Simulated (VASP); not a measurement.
# AsS2 at 3 levels of theory: results, times and hardware

The system is a crystal of composition AsS2. A relaxation of cell and atoms at the r²SCAN+rVV10 level (3 atoms, 8×8×5 k mesh) finished in 7.7 min in VASP, with 1 MPI rank on an Intel Xeon 6975P-C (Granite Rapids).

Starting cell: 3 atoms, space group P-3m1, edges of 3.649, 3.649 and 5.914 Å, angles of 90°, 90° and 120°, 22.74 Å³ per atom. Relaxations of cell and atoms, run with VASP 6.6.1. Settings: no spin polarisation.
- PBE (plane waves to 500 eV with PAW (As, S); 6×6×4 mesh): 2.4 min with 1 MPI rank on an Intel Xeon; relaxed volume 22.65 Å³/atom, no gap
- TPSS (plane waves to 600 eV with PAW (As, S); 8×8×5 mesh): 26 min with 1 MPI rank on an Intel Xeon 6975P-C (Granite Rapids); relaxed volume 25.40 Å³/atom, no gap
- r²SCAN+rVV10 (plane waves to 600 eV with PAW (As, S); 8×8×5 mesh): 7.7 min with 1 MPI rank on an Intel Xeon 6975P-C (Granite Rapids); relaxed volume 19.96 Å³/atom, no gap

No ratio to PBE is drawn for TPSS or r²SCAN+rVV10, since the runs differ in hardware and settings.

The r²SCAN+rVV10 run was launched with `mpirun -np 1 vasp_std > vasp.out`.

Each time is the wall time of a single run on a shared host, where other jobs can slow it. Results belong to these settings; their convergence is not shown here.
